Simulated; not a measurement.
What HF and r²SCAN cost for CH6NSb

CH6NSb (SMILES [CH3][Sb-][NH3+]) has 9 atoms, and is taken here as neutral and with spin multiplicity 1. A run at the r²SCAN-D4/def2-SVP level (84 basis functions) took 1.6 s, on 1 thread of an Intel Xeon Platinum 8375C (Ice Lake).

Neighbour distances: Sb–N 2.53 Å, C–Sb 2.19 Å, N–H 1.01 Å, C–H 1.08 Å. Single points, computed with an electronic-structure code. Hardware for each run: 1 thread of an Intel Xeon Platinum 8375C (Ice Lake).

Method     Basis                    Energy (hartree)  HOMO–LUMO gap (eV)  Wall time  Notes
r²SCAN-D4  def2-SVP (84 functions)  −336.63443        0.99                1.6 s      no search from other starts; core potential
HF         STO-3G (43 functions)    −6345.93548       –                   0.44 s

No cost ratio is given, since the runs differ in settings.

The r²SCAN-D4/def2-SVP run was launched with:
    dft run input.yaml --threads 1 --pin off --max-ram 2610MiB --events-out events.jsonl --progress --plain --runs-dir runs

Times are wall-clock times, each measured once on a host shared with other jobs, which makes it rough. The times of the program are those of a development build of December 2026. Unless noted, its times include a search for a lower state from other starts. The results hold for the settings shown, and need not be converged.
